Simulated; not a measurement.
# CH3NO2Si at 2 levels of theory: results, times and hardware

CH3NO2Si has 8 atoms, and is taken here with a charge of +1 and with spin multiplicity 2. A run at the LC-ωPBE/aug-cc-pVDZ level (146 basis functions) took 4.0 s, on 2 threads of an Intel Xeon Platinum 8488C (Sapphire Rapids). Every run below took under ten seconds.

Neighbour distances include: Si–O 1.70 Å, Si–N 1.68 Å, Si–C 1.81 Å, C–O 1.18 to 1.40 Å. Single points with forces, run with an electronic-structure code. Settings: unrestricted. Each one ran with 2 threads of an Intel Xeon Platinum 8488C (Sapphire Rapids).

| Method | Basis | Energy (hartree) | Wall time |
| --- | --- | --- | --- |
| B3LYP5 | def2-mTZVP (117 functions) | −534.22371 | 9.5 s |
| LC-ωPBE | aug-cc-pVDZ (146 functions) | −534.05237 | 4.0 s |

No ratio is drawn from the two times, since the runs differ in settings.

The LC-ωPBE/aug-cc-pVDZ run was launched with `dft run in.yaml --threads 2 --pin off --events-out ev --progress --plain --max-ram 4352MiB`.

Times are wall-clock times, each measured once on a shared host, where other jobs can slow it. The times of the program are those of a development build of December 2026. Unless noted, its times include a search for a lower state from other starts. The results hold for the settings shown, and need not be converged.
